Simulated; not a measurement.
# How long does HSE06 take for NaZn47O47?

The system is a supercell of composition NaZn47O47. A run at the HSE06 level (95 atoms, 1×1×1 shifted k mesh) took 74 s, on one NVIDIA GB200 GPU and 8 threads of an Arm Neoverse V2. Every run below took under five minutes.

Cell: 95 atoms, edges of 9.690, 11.189 and 10.429 Å, angles of 90°, 11.90 Å³ per atom. Single point with forces, populations and analysis of states, run with an electronic-structure code. Settings: plane waves to 420 eV with PAW; a 1×1×1 shifted k mesh; spin-polarised; symmetry off. HSE06 took 74 s on one NVIDIA GB200 GPU and 8 threads of an Arm Neoverse V2. Result: gap 1.25 eV, largest force 0.170 eV/Å, net moment 1.00 μB.

Cell: 95 atoms, edges of 9.690, 11.189 and 10.429 Å, angles of 90°, 11.90 Å³ per atom. Its atoms' positions may differ from those above. Single point with forces, populations and analysis of states, run with an electronic-structure code. Settings: plane waves to 500 eV with PAW; a 1×1×1 shifted k mesh; spin-polarised; symmetry off. r²SCAN took 7.9 s on one NVIDIA GB200 GPU and 8 threads of an Arm Neoverse V2. Result: gap 0.73 eV, largest force 0.029 eV/Å, net moment 1.00 μB.

The HSE06 run was launched with `dft run in.yaml --threads 8 --pin off --max-ram 118750MiB --runs-dir r --events-out ev --progress --plain --backend cuda --devices 0, --max-vram 170GiB`.

Times are wall-clock times, each measured once on a shared host, where other jobs can slow it. Other jobs may have used the GPU too. The program was a development build of December 2026, and later builds may differ in speed. With spin, its times can include a search for a lower state. Gaps lie between the cell's highest filled and lowest empty level on the k mesh. The results hold for the settings shown, and need not be converged.
